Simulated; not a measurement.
# BSiH7O3 at 12 levels of theory: results, times and hardware

BSiH7O3 has 12 atoms, and is taken here as neutral and with spin multiplicity 1. A run at the CCSD(T)/def2-TZVPP level (264 basis functions) needed 61 s, on 8 threads of an Intel Xeon Platinum 8488C (Sapphire Rapids). Every run below took under five minutes.

Neighbour distances: B–O 1.36 to 1.37 Å, Si–H 1.48 to 1.49 Å, O–H 0.96 Å. No bond of normal length joins BH3O3 and SiH4, which come within 2.07 Å. The geometry need not be a minimum. Single points, computed with an electronic-structure code. Each one ran with 8 threads of an Intel Xeon Platinum 8488C (Sapphire Rapids).

| Method | Basis | Energy (hartree) | Correlation energy (hartree) | HOMO–LUMO gap (eV) | Wall time | Notes |
| --- | --- | --- | --- | --- | --- | --- |
| BLYP-D4 | def2-TZVPP (264 functions) | −544.45296 | – | – | 1.1 s |  |
| PBE-D4 | def2-TZVPP (264 functions) | −544.06032 | – | – | 0.90 s |  |
| B97M-V | def2-TZVPP (264 functions) | −544.36683 | – | – | 2.6 s |  |
| r²SCAN-D4 | def2-TZVPP (264 functions) | −544.34410 | – | – | 1.4 s |  |
| HF | STO-3G (36 functions) | −535.69853 | – | – | 0.10 s |  |
| B3LYP-D4 | def2-TZVPP (264 functions) | −544.54650 | – | – | 1.2 s |  |
| PBE0-D4 | def2-TZVPP (264 functions) | −544.09990 | – | 9.81 | 1.7 s |  |
| ωB97M-V | def2-TZVPP (264 functions) | −544.38717 | – | – | 3.2 s |  |
| B2PLYP | def2-TZVPP (264 functions) | −544.20775 | – | – | 2.6 s | 9 frozen orbitals |
| MP2 | def2-QZVPP (508 functions) | −543.62979 | −1.03672 | – | 11 s | 9 frozen orbitals |
| RPA@PBE | def2-TZVPP (264 functions) | −544.06679 | −1.55747 | – | 2.7 s | 9 frozen orbitals |
| CCSD(T) | def2-TZVPP (264 functions) | −543.60455 | −1.03292 | – | 61 s | 9 frozen orbitals |

With matching settings and hardware, B2PLYP/def2-TZVPP took about 2.4 times as long as BLYP-D4/def2-TZVPP, RPA@PBE/def2-TZVPP about 2.5 times and CCSD(T)/def2-TZVPP about 58 times. No ratio to BLYP-D4/def2-TZVPP is drawn for MP2/def2-QZVPP, since the runs differ in settings.

The CCSD(T)/def2-TZVPP run was launched with `dft run in.yaml --threads 8 --pin off --events-out ev --progress --plain --max-ram 19148MiB`.

Each time is the wall time of a single run on a host shared with other jobs, which makes it rough. The times of the program are those of a development build of December 2026. Unless noted, its times include a search for a lower state from other starts. The results hold for the settings shown, and need not be converged.
